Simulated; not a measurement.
# The cost of calculations on SnP2Se4

The system is a crystal of composition SnP2Se4. A run at the r²SCAN level (7 atoms, 6×6×8 k mesh) needed 55 s, on 1 thread of an Intel Xeon Platinum 8259CL (Cascade Lake). Every run below took under five minutes.

Starting cell: 7 atoms, space group Cmmm, edges of 6.557, 6.557 and 3.934 Å, angles of 90°, 90° and 113.5°, 22.15 Å³ per atom. Relaxation of cell and atoms, run with an electronic-structure code. Settings: plane waves to 420 eV with PAW; a 6×6×8 k mesh; no spin polarisation. PBE took 4.1 min on 1 thread of an Intel Xeon Platinum 8259CL (Cascade Lake). Result: relaxed volume 22.17 Å³/atom, no gap.

Another cell: 7 atoms, space group Cmmm, edges of 6.508, 6.508 and 3.881 Å, angles of 90°, 90° and 109.3°, 22.17 Å³ per atom. Single point with forces and stress, run with an electronic-structure code. Settings: plane waves to 500 eV with PAW; a 6×6×8 k mesh; no spin polarisation. r²SCAN took 55 s on 1 thread of an Intel Xeon Platinum 8259CL (Cascade Lake). Result: no gap, pressure −1.4 GPa, largest force 0.248 eV/Å.

The r²SCAN run was launched with `dft run input.yaml --threads 1 --pin off --max-ram 2560MiB --backend cpu --events-out ev --progress --plain --runs-dir out`.

Each time is the wall time of a single run on a shared host, where other jobs can slow it. The times of the program are those of a development build of December 2026. Results belong to these settings; their convergence is not shown here.
